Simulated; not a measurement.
GeSiN2H7OF: results and run times by method

GeSiN2H7OF (SMILES [NH2][GeH2][O][SiH](N)F) has 13 atoms, and is taken here as neutral and with spin multiplicity 1. A run at the CCSD(T)/def2-TZVPP level (312 basis functions) took 17 s, on one NVIDIA H100 GPU and 2 threads of an AMD EPYC 7R13 (Zen 3). Every run below took under a minute.

Neighbour distances include: Ge–O 1.80 Å, Ge–N 1.82 Å, Si–F 1.60 Å, Si–O 1.61 Å. Single points, computed with an electronic-structure code. Hardware for each run: one NVIDIA H100 GPU and 2 threads of an AMD EPYC 7R13 (Zen 3).

Method     Basis                       Energy (hartree)  Correlation energy (hartree)  HOMO–LUMO gap (eV)  Dipole (D)  Wall time  Notes
PBE-D4     def2-TZVPP (312 functions)  −2654.84409       –                             5.86                1.92        5.5 s      also forces
r²SCAN-D4  def2-TZVPP (312 functions)  −2655.45116       –                             6.72                1.95        7.0 s      also forces
PBE0-D4    def2-TZVPP (312 functions)  −2654.93702       –                             8.15                –           5.5 s
ωB97M-V    def2-TZVPP (312 functions)  −2655.39375       –                             11.96               1.94        12 s       also forces
ωB97X-V    def2-TZVPP (312 functions)  −2655.29155       –                             12.48               –           11 s
B2PLYP     def2-TZVPP (312 functions)  −2654.94857       –                             –                   –           6.5 s      18 frozen orbitals
MP2        def2-QZVPP (597 functions)  −2653.63637       −1.63806                      –                   –           9.0 s      18 frozen orbitals
CCSD(T)    def2-TZVPP (312 functions)  −2653.29705       −1.36495                      –                   –           17 s       18 frozen orbitals

No ratio to PBE-D4/def2-TZVPP is drawn for the higher levels, because of different settings or a GPU on a shared host.

The CCSD(T)/def2-TZVPP run was launched with:
    dft run in.yaml --threads 2 --pin off --events-out ev --progress --plain --max-ram 32768MiB --backend cuda --devices 0, --max-vram 18GiB

Each time is the wall time of a single run on a shared host, where other jobs can slow it. Other jobs may have used the GPU too. The times of the program are those of a development build of December 2026. Unless noted, its times include a search for a lower state from other starts. The results hold for the settings shown, and need not be converged.
